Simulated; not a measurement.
# What PBEsol and HSE06 cost for Zn16Si16P31

The system is a supercell of composition Zn16Si16P31 with a charge of +3 per cell. A run at the HSE06 level (63 atoms, 1×1×1 shifted k mesh) finished in 26 s, on one NVIDIA GB300 GPU and 8 threads of an Arm Neoverse V2. Every run below took under a minute.

Cell: 63 atoms, edges of 10.705, 10.705 and 10.445 Å, angles of 90°, 19.00 Å³ per atom. Single point with forces, populations and analysis of states, computed with an electronic-structure code. Settings: plane waves to 420 eV with PAW; a 1×1×1 shifted k mesh; no spin polarisation; symmetry off. HSE06 took 26 s on one NVIDIA GB300 GPU and 8 threads of an Arm Neoverse V2. Result: gap 1.27 eV, largest force 0.415 eV/Å.

Starting cell: 63 atoms, edges of 10.705, 10.705 and 10.445 Å, angles of 90°, 19.00 Å³ per atom. Its atoms' positions may differ from those above. Relaxation of the atoms, computed with an electronic-structure code. Further output: populations. Settings: plane waves to 420 eV with PAW; a 1×1×1 shifted k mesh; no spin polarisation; symmetry off. PBEsol took 9.6 s on one NVIDIA GB300 GPU and 8 threads of an Arm Neoverse V2. Result: gap 0.92 eV.

The HSE06 run was launched with `dft run in.yaml --threads 8 --pin off --max-ram 118750MiB --runs-dir r --events-out ev --progress --plain --backend cuda --devices 0,`.

Each time is the wall time of a single run on a shared host, where other jobs can slow it. Other jobs may have used the GPU too. The times of the program are those of a development build of December 2026. Gaps lie between the cell's highest filled and lowest empty level on the k mesh. Results belong to these settings; their convergence is not shown here.
